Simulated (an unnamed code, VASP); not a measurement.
# CdH2: results and run times by method

The system is a crystal of composition CdH2. A run at the HSE06 level (3 atoms, 4×4×4 k mesh) needed 7.6 min in VASP, with 1 MPI rank on an Intel Xeon Platinum 8259CL (Cascade Lake).

Cell: 3 atoms, space group Fm-3m, edges of 3.574 Å, angles of 60°, 10.76 Å³ per atom. Single points, run with VASP 6.6.1. Settings: no spin polarisation.

| Method | Basis | k mesh | Gap (eV) | Pressure (GPa) | Wall time | Hardware |
| --- | --- | --- | --- | --- | --- | --- |
| PBE | PAW (Cd, H), 520 eV | 8×8×8 | none | 2.0 | 14 s | 1 MPI rank, Intel Xeon Platinum 8488C (Sapphire Rapids) |
| r²SCAN | PAW (Cd, H), 520 eV | 8×8×8 | none | 0.4 | 52 s | 1 MPI rank, Intel Xeon Platinum 8488C (Sapphire Rapids) |
| HSE06 | PAW (Cd, H), 520 eV | 4×4×4 | none | 1.0 | 7.6 min | 1 MPI rank, Intel Xeon Platinum 8259CL (Cascade Lake) |
| HSE06 | PAW (Cd, H), 400 eV | 6×6×6 | none | 0.3 | 19 min | 1 MPI rank, Intel Xeon Platinum 8481C (Sapphire Rapids) |

No ratio to PBE is drawn for r²SCAN, HSE06 (4×4×4 mesh) or HSE06 (6×6×6 mesh), because of different hardware or settings or possibly different loads on the hosts. The times of r²SCAN, HSE06 (4×4×4 mesh) and HSE06 (6×6×6 mesh) include a first step with PBE, which took 11 s, 11 s and 5.5 s. A busy host probably lengthened the runs of PBE and r²SCAN.

The cell is the same as above. Single points with forces and stress, run with the unnamed code. Settings: no spin polarisation.

| Method | Basis | k mesh | Gap (eV) | Pressure (GPa) | Notes |
| --- | --- | --- | --- | --- | --- |
| PBE | PAW, 420 eV | 8×8×8 | none | 1.7 | also bands on a path |
| r²SCAN | PAW, 500 eV | 6×6×6 | none | −0.2 | also fields on a grid |
| HSE06 | PAW, 420 eV | 6×6×6 | none | 0.7 | also fields on a grid |

No ratio to PBE is drawn for r²SCAN or HSE06, since the runs differ in hardware or settings.

Starting cell: 3 atoms, space group Fm-3m, edges of 3.546 Å, angles of 60°, 10.51 Å³ per atom. Relaxation of cell and atoms, computed with VASP 6.6.1. Settings: plane waves to 550 eV with PAW (Cd, H); an 8×8×8 k mesh; no spin polarisation. r²SCAN+rVV10 took 3.2 min with 1 MPI rank on an AMD EPYC (Zen 5). Result: relaxed volume 10.69 Å³/atom, no gap.

The time of r²SCAN+rVV10 includes a first relaxation with PBE, which took 22 s.

Each step of the HSE06 (VASP, 4×4×4 mesh) run was launched with `mpirun -np 1 vasp_std > vasp.out`.

Each time is the wall time of a single run on a shared host, where other jobs can slow it. The unnamed code was a development build of December 2026. The 4×4×4 mesh is coarse, and a denser one would cost more. Results belong to these settings; their convergence is not shown here.
